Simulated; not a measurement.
# The cost of calculations on C6H12Cl4Si4

C6H12Cl4Si4 (SMILES Cl[Si]12CC[Si]3(Cl)C[Si](Cl)(C1)[Si](Cl)(C2)C3) has 26 atoms, and is taken here as neutral and with spin multiplicity 1. A run at the r²SCAN-D4/def2-SVP level (288 basis functions) took 6.3 s, on 8 threads of an Arm Neoverse V1. Every run below took under ten seconds.

Neighbour distances include: Si–Cl 2.03 to 2.04 Å, Si–Si 2.33 Å, Si–C 1.91 to 1.92 Å, C–C 1.53 Å. Single points, run with an electronic-structure code. Each one ran with 8 threads of an Arm Neoverse V1.

| Method | Basis | Energy (hartree) | Wall time | Notes |
| --- | --- | --- | --- | --- |
| r²SCAN-D4 | def2-SVP (288 functions) | −3233.51497 | 6.3 s | no search from other starts |
| HF | STO-3G (114 functions) | −3192.63180 | 0.97 s |  |

No ratio is drawn from the two times, since the runs differ in settings.

The r²SCAN-D4/def2-SVP run was launched with `dft run input.yaml --threads 8 --pin off --max-ram 13920MiB --events-out events.jsonl --progress --plain --runs-dir runs`.

Times are wall-clock times, each measured once on a host shared with other jobs, which makes it rough. The program was a development build of December 2026, and later builds may differ in speed. Unless noted, its times include a search for a lower state from other starts. Results belong to these settings; their convergence is not shown here.
